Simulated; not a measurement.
# The cost of calculations on Si21SbH28

Si21SbH28 has 50 atoms, and is taken here with a charge of +1 and with spin multiplicity 1. A run at the PBE0-DH/STO-3G level (244 basis functions) took 13 s, on one NVIDIA H100 GPU and 2 threads of an AMD EPYC 7R13 (Zen 3). Every run below took under a minute.

Neighbour distances: Si–Sb 2.60 Å, Si–Si 2.34 to 2.36 Å, Si–H 1.51 Å. Single points, run with an electronic-structure code. Settings: no search from other starts. Each one ran with one NVIDIA H100 GPU and 2 threads of an AMD EPYC 7R13 (Zen 3).

| Method | Basis | Energy (hartree) | HOMO–LUMO gap (eV) | Wall time | Notes |
| --- | --- | --- | --- | --- | --- |
| PBE-D4 | def2-SVP (544 functions) | −6331.52016 | 0.87 | 3.6 s | density fitting; core potential; started from an earlier run |
| PBE0-D4 | def2-SVP (544 functions) | −6332.14346 | 2.16 | 3.9 s | density fitting; core potential |
| PBE0-DH | STO-3G (244 functions) | −12276.42516 | – | 13 s | 123 frozen orbitals; also forces |

No ratio to PBE-D4/def2-SVP is drawn for PBE0-D4/def2-SVP or PBE0-DH/STO-3G, since the runs differ in settings.

The PBE0-DH/STO-3G run was launched with `dft run in.yaml --threads 2 --pin off --events-out ev --progress --plain --max-ram 22528MiB --backend cuda --devices 0, --max-vram 18GiB`.

Each time is the wall time of a single run on a shared host, where other jobs can slow it. Other jobs may have used the GPU too. The times of the program are those of a development build of December 2026. The results hold for the settings shown, and need not be converged.
